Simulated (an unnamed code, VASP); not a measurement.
Au2TlCl3: results and run times by method

The system is a crystal of composition Au2TlCl3. A relaxation of cell and atoms at the r²SCAN+rVV10 level (6 atoms, 6×6×6 k mesh) finished in 56 s in the unnamed code, on 2 threads of an AMD EPYC 7R13 (Zen 3).

Starting cell: 6 atoms, space group P6/mmm, edges of 6.716, 6.716 and 3.679 Å, angles of 90°, 90° and 120°, 23.95 Å³ per atom. Relaxation of cell and atoms, run with the unnamed code. Settings: plane waves to 500 eV with PAW; a 6×6×6 k mesh; no spin polarisation. r²SCAN+rVV10 took 56 s on 2 threads of an AMD EPYC 7R13 (Zen 3). Result: relaxed volume 24.55 Å³/atom, no gap.

The cell is the same as at the start above. Single point with forces and stress, computed with VASP 6.6.1. Settings: plane waves to 500 eV with PAW (Au, Cl, Tl_d); a 6×6×6 k mesh; no spin polarisation; PBEsol. Result: no gap, pressure −0.1 GPa.

The r²SCAN+rVV10 run was launched with:
    dft run input.yaml --threads 2 --pin off --max-ram 18432MiB --backend cpu --events-out ev --progress --plain --runs-dir out

Each time is the wall time of a single run on a host shared with other jobs, which makes it rough. The unnamed code was a development build of December 2026, and later builds may differ in speed. The results hold for the settings shown, and need not be converged.
